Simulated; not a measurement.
# C5H4ClNO at 3 levels of theory: results, times and hardware

C5H4ClNO (SMILES C=Cc1ncoc1Cl) has 12 atoms, and is taken here as neutral and with spin multiplicity 1. A run at the CCSD(T)/def2-SVP level (136 basis functions) finished in 69 s, on 2 threads of an Intel Xeon at 2.5 GHz (Skylake/Cascade Lake). Every run below took under five minutes.

Neighbour distances include: C–Cl 1.70 Å, C–O 1.36 Å, C–N 1.29 to 1.39 Å, C–C 1.34 to 1.46 Å. Single points, computed with an electronic-structure code. Each one ran with 2 threads of an Intel Xeon at 2.5 GHz (Skylake/Cascade Lake).
- MP2 (def2-TZVPP, 315 functions; 12 frozen orbitals): 36 s; energy −781.96403 hartree, correlation energy −1.40005 hartree
- CCSD(T) (def2-SVP, 136 functions; 12 frozen orbitals): 69 s; energy −781.25018 hartree, correlation energy −1.21278 hartree

No cost ratio is given, since the runs differ in settings.

Another geometry was used too. Neighbour distances include: C–Cl 1.69 Å, C–O 1.34 to 1.35 Å, C–N 1.29 to 1.37 Å, C–C 1.33 to 1.44 Å. Single point, run with an electronic-structure code. Settings: def2-SVP (136 functions); no search from other starts. r²SCAN-D4 took 5.7 s on 2 threads of an Intel Xeon at 2.5 GHz (Skylake/Cascade Lake). Result: energy −782.48319 hartree, HOMO–LUMO gap 4.21 eV.

The CCSD(T)/def2-SVP run was launched with `dft run input.yaml --threads 2 --pin off --max-ram 5220MiB --events-out events.jsonl --progress --plain --runs-dir runs`.

Each time is the wall time of a single run on a host shared with other jobs, which makes it rough. The program was a development build of December 2026, and later builds may differ in speed. Unless noted, its times include a search for a lower state from other starts. The results hold for the settings shown, and need not be converged.
